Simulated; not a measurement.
# What HF and r²SCAN cost for CH2BP

CH2BP has 5 atoms, and is taken here as neutral and with spin multiplicity 1. A run at the r²SCAN-D4/def2-SVP level (56 basis functions) finished in 13 s, on 1 thread of an AMD EPYC (Zen 3). Every run below took under a minute.

Neighbour distances: C–P 1.62 Å, P–H 1.42 Å, C–H 1.07 Å. No bond of normal length joins CH2P and B, which come within 90.87 Å. Single points, computed with an electronic-structure code. Hardware for each run: 1 thread of an AMD EPYC (Zen 3).
- r²SCAN-D4 (def2-SVP, 56 functions; no search from other starts): 13 s; energy −404.91195 hartree
- HF (STO-3G, 21 functions): 1.2 s; energy −399.21105 hartree

No ratio is drawn from the two times, since the runs differ in settings.

The r²SCAN-D4/def2-SVP run was launched with `dft run input.yaml --threads 1 --pin off --max-ram 2610MiB --events-out events.jsonl --progress --plain --runs-dir runs`.

Times are wall-clock times, each measured once on a host shared with other jobs, which makes it rough. The times of the program are those of a development build of December 2026. Unless noted, its times include a search for a lower state from other starts. The results hold for the settings shown, and need not be converged.
